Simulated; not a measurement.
# What PBE and HSE06 cost for Si63C64H

The system is a supercell of composition Si63C64H with a charge of +1 per cell. A run at the HSE06 level (128 atoms, 1×1×1 shifted k mesh) needed 32 s, on one NVIDIA H100 GPU and 4 threads of an AMD EPYC 7R13 (Zen 3), building on an earlier run. Every run below took under a minute.

Cell: 128 atoms, edges of 12.388 Å, angles of 60°, 10.50 Å³ per atom. Single points with forces, computed with an electronic-structure code. Settings: no spin polarisation. Each run used one NVIDIA H100 GPU and 4 threads of an AMD EPYC 7R13 (Zen 3).
- PBE (plane waves to 420 eV with PAW (an earlier set); 2×2×2 shifted mesh; started from an earlier run; also populations and analysis of states): 18 s; gap 0.33 eV, largest force 0.146 eV/Å
- r²SCAN (plane waves to 500 eV with PAW (an earlier set); 2×2×2 shifted mesh): 7.2 s; gap 0.40 eV, largest force 0.133 eV/Å
- HSE06 (plane waves to 420 eV with PAW (an earlier set); 1×1×1 shifted mesh; started from an earlier run; also populations and analysis of states): 32 s; largest force 0.303 eV/Å

No ratio to PBE is drawn for r²SCAN or HSE06, since the runs differ in settings. At one k point in this cell, the results of HSE06 may be off.

Each time is the wall time of a single run on a host shared with other jobs, which makes it rough. Other jobs may have used the GPU too. The program was a development build of December 2026, and later builds may differ in speed. Gaps lie between the cell's highest filled and lowest empty level on the k mesh. The results hold for the settings shown, and need not be converged.
